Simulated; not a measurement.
How long does CCSD(T) take for CH6N2OSi?

CH6N2OSi (SMILES NC1(N)O[SiH2]1) has 11 atoms, and is taken here as neutral and with spin multiplicity 1. A run at the CCSD(T)/def2-TZVPP level (250 basis functions) took 3.0 min, on 4 threads of an Arm Neoverse V1. Every run below took under five minutes.

Neighbour distances include: Si–O 1.67 Å, Si–C 1.83 Å, C–O 1.48 Å, C–N 1.41 to 1.43 Å. Single points, run with an electronic-structure code. Each run used 4 threads of an Arm Neoverse V1.

Method     Basis                       Energy (hartree)  Correlation energy (hartree)  HOMO–LUMO gap (eV)  Dipole (D)  Wall time  Notes
PBE-D4     def2-TZVPP (250 functions)  −515.62256        –                             3.85                1.14        2.7 s      also forces
r²SCAN-D4  def2-TZVPP (250 functions)  −515.87902        –                             4.37                1.14        5.5 s      also forces
B3LYP-D4   def2-TZVPP (250 functions)  −516.05871        –                             5.50                1.13        5.5 s      also forces
PBE0-D4    def2-TZVPP (250 functions)  −515.65450        –                             5.94                –           3.3 s
ωB97X-V    def2-TZVPP (250 functions)  −515.90542        –                             10.28               –           8.5 s
B2PLYP     def2-TZVPP (250 functions)  −515.73169        –                             –                   –           6.0 s      9 frozen orbitals
MP2        def2-QZVPP (478 functions)  −515.17022        −1.01807                      –                   –           25 s       9 frozen orbitals
CCSD(T)    def2-TZVPP (250 functions)  −515.15043        −1.01845                      –                   –           3.0 min    9 frozen orbitals

On like hardware and at like settings, r²SCAN-D4/def2-TZVPP took about 2.1 times as long as PBE-D4/def2-TZVPP, and B3LYP-D4/def2-TZVPP about 2.1 times. No ratio to PBE-D4/def2-TZVPP is drawn for the other higher levels, since the runs differ in settings.

The CCSD(T)/def2-TZVPP run was launched with:
    dft run in.yaml --threads 4 --pin off --events-out ev --progress --plain --max-ram 10444MiB

Each time is the wall time of a single run on a shared host, where other jobs can slow it. The times of the program are those of a development build of December 2026. Unless noted, its times include a search for a lower state from other starts. Results belong to these settings; their convergence is not shown here.
